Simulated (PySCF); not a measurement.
# The cost of calculations on C5H14Si2

C5H14Si2 (SMILES [SiH3]C1CCC[SiH2]C1) has 21 atoms, and is taken here as neutral and with spin multiplicity 1. An NMR calculation at the PBE0/pcSseg-1 level (203 basis functions) needed 26 s in PySCF, on 1 thread of an Arm Neoverse V2.

Neighbour distances: Si–C 1.90 to 1.91 Å, C–C 1.53 Å, Si–H 1.46 to 1.47 Å, C–H 1.09 to 1.10 Å. NMR calculations, run with PySCF 2.14.0 (with in-house routines). Settings: pcSseg-1 (203 functions); density fitting. Each one ran with 1 thread of an Arm Neoverse V2.

| Method | Mean C shielding (ppm) | Mean H shielding (ppm) | HOMO–LUMO gap (eV) | Wall time | Notes |
| --- | --- | --- | --- | --- | --- |
| revPBE | 159.7 | 29.27 | 6.48 | 22 s | continuum solvent, acetonitrile |
| PBE0 | 165.5 | 29.34 | 8.49 | 26 s |  |

No cost ratio is given, since the runs differ in settings.

Each time is the wall time of a single run on a host shared with other jobs, which makes it rough. The results hold for the settings shown, and need not be converged.
